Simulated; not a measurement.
# AlBH2OCl at 2 levels of theory: results, times and hardware

AlBH2OCl (SMILES O=[B][AlH2-][Cl]) has 6 atoms, and is taken here with a charge of −1 and with spin multiplicity 3, which need not be its ground state. A run at the PBE0/def2-TZVPD level (184 basis functions) took 17 s, on 2 threads of an Arm Neoverse V2.

Neighbour distances: Al–Cl 2.24 Å, Al–B 2.17 Å, B–O 1.22 Å, Al–H 1.62 Å. Single point, run with an electronic-structure code. Settings: def2-TZVPD (184 functions); unrestricted. PBE0 took 17 s on 2 threads of an Arm Neoverse V2. Result: energy −803.58823 hartree.

Another geometry was used too. Neighbour distances: Al–Cl 2.10 Å, Al–B 2.12 Å, B–O 1.21 Å, Al–H 1.62 Å. Single point, run with an electronic-structure code. Settings: def2-SVPD (110 functions); unrestricted; no search from other starts. r²SCAN-D4 took 4.2 s on 2 threads of an Arm Neoverse V2. Result: energy −803.51660 hartree.

The PBE0/def2-TZVPD run was launched with `dft run input.yaml --threads 2 --pin off --max-ram 4350MiB --events-out events.jsonl --progress --plain --runs-dir runs`.

Each time is the wall time of a single run on a host shared with other jobs, which makes it rough. The program was a development build of December 2026, and later builds may differ in speed. Unless noted, its times include a search for a lower state from other starts. The results hold for the settings shown, and need not be converged.
